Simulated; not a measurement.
# The cost of calculations on C4H9GeN

C4H9GeN (SMILES C=CC=[C](N)[GeH3]) has 15 atoms, and is taken here as neutral and with spin multiplicity 1. A run at the r²SCAN-D4/def2-SVP level (147 basis functions) finished in 6.3 s, on 2 threads of an Intel Xeon at 2.5 GHz (Skylake/Cascade Lake). Every run below took under ten seconds.

Neighbour distances include: Ge–C 1.95 Å, C–N 1.38 Å, C–C 1.33 to 1.44 Å, Ge–H 1.49 to 1.50 Å. Single points, run with an electronic-structure code. Each run used 2 threads of an Intel Xeon at 2.5 GHz (Skylake/Cascade Lake).
- r²SCAN-D4 (def2-SVP, 147 functions; no search from other starts): 6.3 s; energy −2288.99463 hartree, HOMO–LUMO gap 3.61 eV
- HF (STO-3G, 52 functions): 0.98 s; energy −2260.28161 hartree

No ratio is drawn from the two times, since the runs differ in settings.

The r²SCAN-D4/def2-SVP run was launched with `dft run input.yaml --threads 2 --pin off --max-ram 5220MiB --events-out events.jsonl --progress --plain --runs-dir runs`.

Each time is the wall time of a single run on a shared host, where other jobs can slow it. The times of the program are those of a development build of December 2026. Unless noted, its times include a search for a lower state from other starts. The results hold for the settings shown, and need not be converged.
